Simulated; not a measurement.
# NH2SO: results and run times by method

NH2SO (SMILES [NH][SH]=O) has 5 atoms, and is taken here as neutral and with spin multiplicity 2. A run at the r²SCAN-D4/def2-SVP level (56 basis functions) needed 3.9 s, on 1 thread of an Arm Neoverse N1. Every run below took under ten seconds.

Neighbour distances: S–O 1.46 Å, N–S 1.57 Å, S–H 1.43 Å, N–H 1.01 Å. Single points, run with an electronic-structure code. Settings: unrestricted. Hardware for each run: 1 thread of an Arm Neoverse N1.

| Method | Basis | Energy (hartree) | Wall time | Notes |
| --- | --- | --- | --- | --- |
| r²SCAN-D4 | def2-SVP (56 functions) | −528.91903 | 3.9 s | no search from other starts |
| HF | STO-3G (21 functions) | −521.62842 | 0.32 s |  |

No cost ratio is given, since the runs differ in settings.

The r²SCAN-D4/def2-SVP run was launched with `dft run input.yaml --threads 1 --pin off --max-ram 2610MiB --events-out events.jsonl --progress --plain --runs-dir runs`.

Each time is the wall time of a single run on a shared host, where other jobs can slow it. The times of the program are those of a development build of December 2026. Unless noted, its times include a search for a lower state from other starts. The results hold for the settings shown, and need not be converged.
